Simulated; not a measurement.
# The cost of calculations on CH4BIn

CH4BIn has 7 atoms, and is taken here with a charge of +1 and with spin multiplicity 2. A run at the r²SCAN-D4/def2-SVP level (74 basis functions) finished in 5.7 s, on 1 thread of an Arm Neoverse N1. Every run below took under ten seconds.

Neighbour distances: B–C 1.52 Å, C–H 1.09 to 1.10 Å, B–H 1.16 Å. No bond of normal length joins CH4B and In, which come within 2.83 Å. Single points, run with an electronic-structure code. Settings: unrestricted. Each run used 1 thread of an Arm Neoverse N1.

| Method | Basis | Energy (hartree) | Wall time | Notes |
| --- | --- | --- | --- | --- |
| r²SCAN-D4 | def2-SVP (74 functions) | −255.17984 | 5.7 s | no search from other starts; core potential |
| HF | STO-3G (41 functions) | −5746.77190 | 1.6 s |  |

No ratio is drawn from the two times, since the runs differ in settings.

The r²SCAN-D4/def2-SVP run was launched with `dft run input.yaml --threads 1 --pin off --max-ram 2610MiB --events-out events.jsonl --progress --plain --runs-dir runs`.

Each time is the wall time of a single run on a shared host, where other jobs can slow it. The program was a development build of December 2026, and later builds may differ in speed. Unless noted, its times include a search for a lower state from other starts. Results belong to these settings; their convergence is not shown here.
